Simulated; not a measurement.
# C2H8AlNO: results and run times by method

C2H8AlNO has 13 atoms, and is taken here as neutral and with spin multiplicity 1. A run at the CCSD(T)/def2-TZVPP level (278 basis functions) took 76 s, on 8 threads of a virtual AMD Turin.

Neighbour distances include: Al–O 1.61 Å, Al–N 2.02 Å, C–N 1.47 Å, Al–H 1.59 Å. The geometry need not be a minimum. Single points, run with an electronic-structure code. Each one ran with 8 threads of a virtual AMD Turin.

| Method | Basis | Energy (hartree) | Correlation energy (hartree) | HOMO–LUMO gap (eV) | Wall time | Notes |
| --- | --- | --- | --- | --- | --- | --- |
| LDA | def2-TZVPP (278 functions) | −450.72768 | – | – | 1.4 s |  |
| PBE-D4 | def2-TZVPP (278 functions) | −453.14673 | – | – | 1.8 s |  |
| B97M-V | def2-TZVPP (278 functions) | −453.44684 | – | – | 3.9 s |  |
| r²SCAN-D4 | def2-TZVPP (278 functions) | −453.39229 | – | – | 2.4 s |  |
| HF | STO-3G (37 functions) | −445.97743 | – | – | 0.35 s |  |
| B3LYP-D4 | def2-TZVPP (278 functions) | −453.58328 | – | – | 2.2 s |  |
| PBE0-D4 | def2-TZVPP (278 functions) | −453.17976 | – | 5.73 | 2.3 s |  |
| ωB97M-V | def2-TZVPP (278 functions) | −453.42326 | – | – | 4.4 s |  |
| B2PLYP | def2-TZVPP (278 functions) | −453.25365 | – | – | 6.0 s | 9 frozen orbitals |
| MP2 | def2-QZVPP (538 functions) | −452.69945 | −0.96816 | – | 14 s | 9 frozen orbitals |
| RPA@PBE | def2-TZVPP (278 functions) | −453.13318 | −1.48311 | – | 7.0 s | 9 frozen orbitals |
| CCSD(T) | def2-TZVPP (278 functions) | −452.69111 | −0.97781 | – | 76 s | 9 frozen orbitals |

At the same numerical settings on the same kind of machine, B2PLYP/def2-TZVPP took about 3.4 times as long as PBE-D4/def2-TZVPP, RPA@PBE/def2-TZVPP about 4.0 times and CCSD(T)/def2-TZVPP about 43 times. No ratio to PBE-D4/def2-TZVPP is drawn for MP2/def2-QZVPP, since the runs differ in settings.

The CCSD(T)/def2-TZVPP run was launched with `dft run in.yaml --threads 8 --pin off --events-out ev --progress --plain --max-ram 19148MiB`.

Each time is the wall time of a single run on a host shared with other jobs, which makes it rough. The times of the program are those of a development build of December 2026. Unless noted, its times include a search for a lower state from other starts. Results belong to these settings; their convergence is not shown here.
